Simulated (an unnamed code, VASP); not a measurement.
# KAsSe6 at 2 levels of theory: results, times and hardware

The system is a crystal of composition KAsSe6. A run at the HSE06 level (8 atoms, 4×4×4 k mesh) finished in 9.4 min in the unnamed code, on 2 threads of an Arm Neoverse V2.

Cell: 8 atoms, space group R-3m, edges of 5.928 Å, angles of 97.7°, 25.27 Å³ per atom. Single point with forces, stress, bands on a path, DOS, Bader charges, populations and fields on a grid, run with the unnamed code. Settings: plane waves to 420 eV with PAW; a 4×4×4 k mesh; no spin polarisation. HSE06 took 9.4 min on 2 threads of an Arm Neoverse V2. Result: no gap, pressure 8.4 GPa, largest force 2.917 eV/Å.

The forces show that the atoms are well away from equilibrium.

The cell is the same as above. Single point with forces and stress, computed with VASP 6.6.1. Settings: plane waves to 520 eV with PAW (As, K_sv, Se); a 5×5×5 k mesh; no spin polarisation; PBE. Result: no gap, pressure 10.9 GPa, largest force 3.213 eV/Å.

The forces show that the atoms are well away from equilibrium.

The HSE06 run was launched with `dft run input.yaml --threads 2 --pin off --max-ram 5120MiB --backend cpu --events-out ev --progress --plain --runs-dir out`.

Each time is the wall time of a single run on a host shared with other jobs, which makes it rough. The unnamed code was a development build of December 2026, and later builds may differ in speed. Results belong to these settings; their convergence is not shown here.
